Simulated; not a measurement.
# CH5GeO2 at 3 levels of theory: results, times and hardware

CH5GeO2 has 9 atoms, and is taken here with a charge of +1 and with spin multiplicity 1. A run at the B2PLYP/def2-TZVP level (171 basis functions) finished in 7.0 s, on 4 threads of an Arm Neoverse V1. Every run below took under ten seconds.

Neighbour distances: Ge–O 1.79 Å, Ge–C 1.95 Å, O–H 0.96 Å, C–H 1.09 Å. Single points, computed with an electronic-structure code. Hardware for each run: 4 threads of an Arm Neoverse V1.

| Method | Basis | Energy (hartree) | Wall time | Notes |
| --- | --- | --- | --- | --- |
| B3LYP5 | cc-pVDZ (94 functions) | −2268.08412 | 2.4 s | unrestricted; also forces |
| BHLYP | aug-cc-pVTZ (312 functions) | −2268.28627 | 9.0 s | also forces |
| B2PLYP | def2-TZVP (171 functions) | −2267.87471 | 7.0 s | 12 frozen orbitals; unrestricted |

No ratio to B3LYP5/cc-pVDZ is drawn for B2PLYP/def2-TZVP, since the runs differ in settings.

The B2PLYP/def2-TZVP run was launched with `dft run in.yaml --threads 4 --pin off --events-out ev --progress --plain --max-ram 10444MiB`.

Each time is the wall time of a single run on a shared host, where other jobs can slow it. The times of the program are those of a development build of December 2026. Unless noted, its times include a search for a lower state from other starts. The results hold for the settings shown, and need not be converged.
